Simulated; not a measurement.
# What HF and r²SCAN cost for Si2H5O2

Si2H5O2 (SMILES [O][SiH2]O[SiH3]) has 9 atoms, and is taken here as neutral and with spin multiplicity 2. A run at the r²SCAN-D4/def2-SVP level (89 basis functions) took 3.6 s, on 2 threads of an Arm Neoverse V1. Every run below took under ten seconds.

Neighbour distances: Si–O 1.52 to 1.65 Å, Si–H 1.46 to 1.49 Å. Single points, run with an electronic-structure code. Settings: unrestricted. Each run used 2 threads of an Arm Neoverse V1.

| Method | Basis | Energy (hartree) | Wall time | Notes |
| --- | --- | --- | --- | --- |
| r²SCAN-D4 | def2-SVP (89 functions) | −732.00891 | 3.6 s | no search from other starts |
| HF | STO-3G (33 functions) | −721.77554 | 0.53 s |  |

No cost ratio is given, since the runs differ in settings.

The r²SCAN-D4/def2-SVP run was launched with `dft run input.yaml --threads 2 --pin off --max-ram 4350MiB --events-out events.jsonl --progress --plain --runs-dir runs`.

Times are wall-clock times, each measured once on a host shared with other jobs, which makes it rough. The times of the program are those of a development build of December 2026. Unless noted, its times include a search for a lower state from other starts. Results belong to these settings; their convergence is not shown here.
